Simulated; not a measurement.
# What LDA and CCSD(T) cost for ZrBrCl2F

ZrBrCl2F (SMILES [F][Zr]([Cl])([Cl])[Br]) has 5 atoms, and is taken here as neutral and with spin multiplicity 1. A run at the CCSD(T)/def2-TZVPP level (219 basis functions) finished in 36 s, on 4 threads of an Intel Xeon Platinum 8581C (Emerald Rapids).

Neighbour distances: Zr–Br 2.48 Å, Zr–Cl 2.32 Å, Zr–F 1.88 Å. Single points, run with an electronic-structure code. Settings: core potential. Hardware for each run: 4 threads of an Intel Xeon Platinum 8581C (Emerald Rapids).

| Method | Basis | Energy (hartree) | Correlation energy (hartree) | HOMO–LUMO gap (eV) | Dipole (D) | Wall time | Notes |
| --- | --- | --- | --- | --- | --- | --- | --- |
| LDA | def2-TZVPP (219 functions) | −3634.60042 | – | 4.59 | – | 0.90 s |  |
| BLYP-D4 | def2-TZVPP (219 functions) | −3641.86685 | – | 4.61 | – | 1.5 s |  |
| B97M-V | def2-TZVPP (219 functions) | −3641.14342 | – | 5.24 | – | 4.6 s |  |
| r²SCAN-D4 | def2-TZVPP (219 functions) | −3641.78141 | – | 5.12 | 0.05 | 3.4 s | also forces |
| HSE06-D4 | def2-TZVPP (219 functions) | −3641.14543 | – | 5.92 | – | 3.0 s |  |
| PBE0-D4 | def2-TZVPP (219 functions) | −3641.16129 | – | 6.69 | – | 2.6 s |  |
| ωB97X-V | def2-TZVPP (219 functions) | −3641.42302 | – | 11.12 | – | 6.0 s |  |
| PBE-QIDH | def2-TZVPP (219 functions) | −3640.61253 | – | – | – | 4.4 s | 20 frozen orbitals |
| MP2 | def2-QZVPP (367 functions) | −3639.56183 | −1.67541 | – | – | 11 s | 20 frozen orbitals |
| RPA@PBE | def2-TZVPP (219 functions) | −3639.60527 | −1.89039 | – | – | 3.7 s | 20 frozen orbitals |
| CCSD(T) | def2-TZVPP (219 functions) | −3639.12251 | −1.32012 | – | – | 36 s | 20 frozen orbitals |

At the same numerical settings on the same kind of machine, PBE-QIDH/def2-TZVPP took about 2.9 times as long as BLYP-D4/def2-TZVPP, RPA@PBE/def2-TZVPP about 2.4 times and CCSD(T)/def2-TZVPP about 24 times. No ratio to BLYP-D4/def2-TZVPP is drawn for r²SCAN-D4/def2-TZVPP or MP2/def2-QZVPP, since the runs differ in settings.

The CCSD(T)/def2-TZVPP run was launched with `dft run in.yaml --threads 4 --pin off --events-out ev --progress --plain --max-ram 10444MiB`.

Times are wall-clock times, each measured once on a host shared with other jobs, which makes it rough. The times of the program are those of a development build of December 2026. Unless noted, its times include a search for a lower state from other starts. Results belong to these settings; their convergence is not shown here.
